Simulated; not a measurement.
C5H11OP: results and run times by method

C5H11OP (SMILES CC[PH](=O)C1CC1) has 18 atoms, and is taken here as neutral and with spin multiplicity 1. A run at the r²SCAN-D4/def2-SVP level (157 basis functions) took 2.6 s, on 4 threads of an Arm Neoverse V1. Every run below took under ten seconds.

Neighbour distances include: P–O 1.46 Å, C–P 1.81 to 1.83 Å, C–C 1.49 to 1.52 Å, P–H 1.40 Å. Single points, run with an electronic-structure code. Each run used 4 threads of an Arm Neoverse V1.

Method     Basis                     Energy (hartree)  Wall time  Notes
r²SCAN-D4  def2-SVP (157 functions)  −613.22035        2.6 s      no search from other starts
HF         STO-3G (50 functions)     −604.04487        0.22 s

No ratio is drawn from the two times, since the runs differ in settings.

The r²SCAN-D4/def2-SVP run was launched with:
    dft run input.yaml --threads 4 --pin off --max-ram 7830MiB --events-out events.jsonl --progress --plain --runs-dir runs

Times are wall-clock times, each measured once on a shared host, where other jobs can slow it. The times of the program are those of a development build of December 2026. Unless noted, its times include a search for a lower state from other starts. The results hold for the settings shown, and need not be converged.
